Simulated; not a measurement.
# CH8AlAsO at 12 levels of theory: results, times and hardware

CH8AlAsO has 12 atoms, and is taken here as neutral and with spin multiplicity 1. A run at the CCSD(T)/def2-TZVPP level (264 basis functions) finished in 2.1 min, on 8 threads of an Arm Neoverse V2. Every run below took under five minutes.

Neighbour distances include: Al–As 2.63 Å, Al–O 1.81 Å, C–O 1.41 Å, As–H 1.51 to 1.82 Å. The geometry comes from a search for a transition state. Single points, computed with an electronic-structure code. Each one ran with 8 threads of an Arm Neoverse V2.

| Method | Basis | Energy (hartree) | Correlation energy (hartree) | HOMO–LUMO gap (eV) | Wall time | Notes |
| --- | --- | --- | --- | --- | --- | --- |
| BLYP-D4 | def2-TZVPP (264 functions) | −2596.50342 | – | – | 1.4 s |  |
| PBE-D4 | def2-TZVPP (264 functions) | −2595.87026 | – | – | 1.4 s |  |
| B97M-V | def2-TZVPP (264 functions) | −2595.99079 | – | – | 6.0 s |  |
| r²SCAN-D4 | def2-TZVPP (264 functions) | −2596.38525 | – | – | 2.9 s |  |
| HF | STO-3G (45 functions) | −2564.15502 | – | – | 0.15 s |  |
| B3LYP-D4 | def2-TZVPP (264 functions) | −2596.57089 | – | – | 1.9 s |  |
| PBE0-D4 | def2-TZVPP (264 functions) | −2595.96530 | – | 6.21 | 2.1 s |  |
| ωB97M-V | def2-TZVPP (264 functions) | −2596.26811 | – | – | 6.0 s |  |
| B2PLYP | def2-TZVPP (264 functions) | −2595.89493 | – | – | 3.7 s | 16 frozen orbitals |
| MP2 | def2-QZVPP (513 functions) | −2594.71802 | −1.13950 | – | 16 s | 16 frozen orbitals |
| RPA@PBE | def2-TZVPP (264 functions) | −2594.80832 | −1.35245 | – | 3.3 s | 16 frozen orbitals |
| CCSD(T) | def2-TZVPP (264 functions) | −2594.40892 | −0.88888 | – | 2.1 min | 16 frozen orbitals |

With matching settings and hardware, B2PLYP/def2-TZVPP took about 2.7 times as long as PBE-D4/def2-TZVPP, RPA@PBE/def2-TZVPP about 2.5 times and CCSD(T)/def2-TZVPP about 94 times. No ratio to PBE-D4/def2-TZVPP is drawn for MP2/def2-QZVPP, since the runs differ in settings.

The CCSD(T)/def2-TZVPP run was launched with `dft run in.yaml --threads 8 --pin off --events-out ev --progress --plain --max-ram 19148MiB`.

Each time is the wall time of a single run on a host shared with other jobs, which makes it rough. The program was a development build of December 2026, and later builds may differ in speed. Unless noted, its times include a search for a lower state from other starts. Results belong to these settings; their convergence is not shown here.
